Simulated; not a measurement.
# How long does r²SCAN take for C2H6ClGaO?

C2H6ClGaO has 11 atoms, and is taken here as neutral and with spin multiplicity 1. A run at the r²SCAN-D4/def2-SVP level (122 basis functions) needed 1.9 s, on 2 threads of an Intel Xeon Platinum 8488C (Sapphire Rapids). Every run below took under ten seconds.

Neighbour distances include: Ga–Cl 2.55 Å, Ga–C 2.24 Å, C–Cl 1.83 Å, C–O 1.42 Å. No bond of normal length joins CH4O and CH2ClGa, which come within 2.43 Å. Single points, run with an electronic-structure code. Hardware for each run: 2 threads of an Intel Xeon Platinum 8488C (Sapphire Rapids).

| Method | Basis | Energy (hartree) | HOMO–LUMO gap (eV) | Wall time | Notes |
| --- | --- | --- | --- | --- | --- |
| r²SCAN-D4 | def2-SVP (122 functions) | −2539.42501 | 3.56 | 1.9 s | no search from other starts |
| HF | STO-3G (48 functions) | −2507.49664 | – | 1.0 s |  |

No cost ratio is given, since the runs differ in settings.

The r²SCAN-D4/def2-SVP run was launched with `dft run input.yaml --threads 2 --pin off --max-ram 5220MiB --events-out events.jsonl --progress --plain --runs-dir runs`.

Times are wall-clock times, each measured once on a host shared with other jobs, which makes it rough. The program was a development build of December 2026, and later builds may differ in speed. Unless noted, its times include a search for a lower state from other starts. The results hold for the settings shown, and need not be converged.
